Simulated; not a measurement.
How long does CCSD(T) take for C5H8AlP?

C5H8AlP has 15 atoms, and is taken here as neutral and with spin multiplicity 1. A run at the CCSD(T)/def2-SVP level (146 basis functions) finished in 35 s, on 4 threads of an Intel Xeon at 2.5 GHz, building on an earlier run. Every run below took under a minute.

Neighbour distances include: Al–P 2.51 Å, C–P 1.74 Å, C–C 1.40 to 1.41 Å, Al–H 1.61 Å. Single points, run with an electronic-structure code. Settings: no search from other starts; started from an earlier run. Hardware for each run: 4 threads of an Intel Xeon at 2.5 GHz.

Method     Basis                      Energy (hartree)  Correlation energy (hartree)  HOMO–LUMO gap (eV)  Dipole (D)  Wall time  Notes
PBE-D4     def2-TZVP (277 functions)  −778.64005        –                             3.16                –           7.5 s
r²SCAN-D4  def2-TZVP (277 functions)  −779.01557        –                             3.48                5.95        17 s       also forces
B3LYP-D4   def2-TZVP (277 functions)  −779.25778        –                             4.69                –           12 s
PBE0-D4    def2-TZVP (277 functions)  −778.70919        –                             5.02                –           13 s
ωB97M-V    def2-TZVP (277 functions)  −779.04562        –                             9.00                –           27 s
MP2        def2-TZVP (277 functions)  −777.71728        −1.01591                      –                   –           16 s       15 frozen orbitals
RPA@PBE    def2-TZVP (277 functions)  −778.31485        −1.68942                      –                   –           16 s       15 frozen orbitals
CCSD(T)    def2-SVP (146 functions)   −777.24371        −0.95301                      –                   –           35 s       15 frozen orbitals

No ratio to PBE-D4/def2-TZVP is drawn for the higher levels, because of different settings or a start from an earlier run.

The CCSD(T)/def2-SVP run was launched with:
    dft run in.yaml --threads 4 --pin off --events-out ev --progress --plain --max-ram 4787MiB

Times are wall-clock times, each measured once on a host shared with other jobs, which makes it rough. The times of the program are those of a development build of December 2026. Results belong to these settings; their convergence is not shown here.
